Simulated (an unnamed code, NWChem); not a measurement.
The cost of calculations on CH7BGaN

CH7BGaN (SMILES C[B](N)[GaH2]) has 11 atoms, and is taken here as neutral and with spin multiplicity 1. A run at the CCSD(T)/def2-TZVPP level (239 basis functions) needed 6.2 min in the unnamed code, on 2 threads of an Intel Xeon Platinum 8259CL (Cascade Lake).

Neighbour distances include: Ga–B 2.12 Å, B–N 1.39 Å, B–C 1.57 Å, Ga–H 1.58 to 1.59 Å. Single points, run with the unnamed code. Each run used 2 threads of an Intel Xeon Platinum 8259CL (Cascade Lake).

Method      Basis                       Energy (hartree)  Correlation energy (hartree)  HOMO–LUMO gap (eV)  Dipole (D)  Wall time  Notes
LDA         def2-TZVPP (239 functions)  −2042.66990       –                             2.99                –           2.5 s
BLYP-D4     def2-TZVPP (239 functions)  −2046.86769       –                             3.11                –           4.1 s
B97M-V      def2-TZVPP (239 functions)  −2046.48303       –                             3.49                –           14 s
r²SCAN-D4   def2-TZVPP (239 functions)  −2046.75909       –                             3.57                2.60        7.5 s      also forces
HSE06-D4    def2-TZVPP (239 functions)  −2046.43567       –                             4.29                –           7.0 s
PBE0-D4     def2-TZVPP (239 functions)  −2046.44451       –                             5.06                –           5.5 s
r²SCANh-D4  def2-TZVPP (239 functions)  −2046.74395       –                             4.27                –           8.0 s
PBE-QIDH    def2-TZVPP (239 functions)  −2046.08312       –                             –                   –           10 s       12 frozen orbitals
MP2         def2-QZVPP (470 functions)  −2045.45044       −1.00747                      –                   –           43 s       12 frozen orbitals
RPA@PBE     def2-TZVPP (239 functions)  −2045.54817       −1.20880                      –                   –           11 s       12 frozen orbitals
CCSD(T)     def2-TZVPP (239 functions)  −2045.18876       −0.79208                      –                   –           6.2 min    12 frozen orbitals

With matching settings and hardware, PBE-QIDH/def2-TZVPP took about 4.0 times as long as LDA/def2-TZVPP, RPA@PBE/def2-TZVPP about 4.4 times and CCSD(T)/def2-TZVPP about 150 times. No ratio to LDA/def2-TZVPP is drawn for r²SCAN-D4/def2-TZVPP or MP2/def2-QZVPP, since the runs differ in settings.

Neighbour distances include: Ga–B 2.12 Å, B–N 1.39 Å, B–C 1.57 Å, Ga–H 1.58 to 1.59 Å. Single points with forces, run with NWChem 7.3.0. Hardware for each run: 1 thread of an AMD EPYC 9R45 (Zen 5).

Method  Basis                     Energy (hartree)  HOMO–LUMO gap (eV)  Dipole (D)
TPSS    3-21G (63 functions)      −2036.65959       3.43                2.96
HF      def2-SVP (109 functions)  −2044.01299       10.61               2.48
PBE0    def2-SVP (109 functions)  −2046.05564       –                   2.72

No ratio to TPSS/3-21G is drawn for PBE0/def2-SVP, since the runs differ in settings.

The CCSD(T)/def2-TZVPP run was launched with:
    dft run in.yaml --threads 2 --pin off --events-out ev --progress --plain --max-ram 4352MiB

Times are wall-clock times, each measured once on a host shared with other jobs, which makes it rough. The unnamed code was a development build of December 2026, and later builds may differ in speed. Unless noted, its times include a search for a lower state from other starts. Results belong to these settings; their convergence is not shown here.
